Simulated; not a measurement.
# How long does r²SCAN take for C3H3LiMg?

C3H3LiMg has 8 atoms, and is taken here as neutral and with spin multiplicity 1. A run at the r²SCAN-D4/def2-SVP level (84 basis functions) finished in 1.6 s, on 2 threads of an Arm Neoverse V1.

Neighbour distances include: Mg–C 2.09 to 2.40 Å, C–C 1.28 to 1.34 Å, Li–C 1.90 to 2.14 Å, Mg–H 1.67 Å. Single points, computed with an electronic-structure code. Each one ran with 2 threads of an Arm Neoverse V1.

| Method | Basis | Energy (hartree) | Wall time | Notes |
| --- | --- | --- | --- | --- |
| r²SCAN-D4 | def2-SVP (84 functions) | −323.36953 | 1.6 s | no search from other starts |
| HF | STO-3G (32 functions) | −318.26965 | 0.12 s |  |

No ratio is drawn from the two times, since the runs differ in settings.

The r²SCAN-D4/def2-SVP run was launched with `dft run input.yaml --threads 2 --pin off --max-ram 4350MiB --events-out events.jsonl --progress --plain --runs-dir runs`.

Times are wall-clock times, each measured once on a shared host, where other jobs can slow it. The times of the program are those of a development build of December 2026. Unless noted, its times include a search for a lower state from other starts. The results hold for the settings shown, and need not be converged.
